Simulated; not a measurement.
# C3H6FNO at 8 levels of theory: results, times and hardware

C3H6FNO (SMILES C=NC(F)OC) has 12 atoms, and is taken here as neutral and with spin multiplicity 1. A run at the CCSD(T)/def2-TZVPP level (270 basis functions) needed 6.1 min, on 4 threads of an Arm Neoverse V1. Every run below took under ten minutes.

Neighbour distances: C–F 1.37 Å, C–O 1.37 to 1.41 Å, C–N 1.26 to 1.43 Å, C–H 1.09 to 1.10 Å. Single points, computed with an electronic-structure code. Each run used 4 threads of an Arm Neoverse V1.

| Method | Basis | Energy (hartree) | Correlation energy (hartree) | HOMO–LUMO gap (eV) | Dipole (D) | Wall time | Notes |
| --- | --- | --- | --- | --- | --- | --- | --- |
| PBE-D4 | def2-TZVPP (270 functions) | −347.46608 | – | 4.33 | 1.39 | 2.8 s | also forces |
| r²SCAN-D4 | def2-TZVPP (270 functions) | −347.67434 | – | 4.86 | 1.47 | 6.0 s | also forces |
| PBE0-D4 | def2-TZVPP (270 functions) | −347.47736 | – | 6.99 | – | 3.4 s |  |
| ωB97M-V | def2-TZVPP (270 functions) | −347.73264 | – | 11.60 | 1.55 | 13 s | also forces |
| ωB97X-V | def2-TZVPP (270 functions) | −347.74372 | – | 11.79 | – | 9.0 s |  |
| B2PLYP | def2-TZVPP (270 functions) | −347.60217 | – | – | – | 7.5 s | 6 frozen orbitals |
| MP2 | def2-QZVPP (522 functions) | −347.23917 | −1.26844 | – | – | 32 s | 6 frozen orbitals |
| CCSD(T) | def2-TZVPP (270 functions) | −347.21432 | −1.25916 | – | – | 6.1 min | 6 frozen orbitals |

On like hardware and at like settings, r²SCAN-D4/def2-TZVPP took about 2.2 times as long as PBE-D4/def2-TZVPP, and ωB97M-V/def2-TZVPP about 4.7 times. No ratio to PBE-D4/def2-TZVPP is drawn for the other higher levels, since the runs differ in settings.

The CCSD(T)/def2-TZVPP run was launched with `dft run in.yaml --threads 4 --pin off --events-out ev --progress --plain --max-ram 10444MiB`.

Times are wall-clock times, each measured once on a shared host, where other jobs can slow it. The times of the program are those of a development build of December 2026. Unless noted, its times include a search for a lower state from other starts. The results hold for the settings shown, and need not be converged.
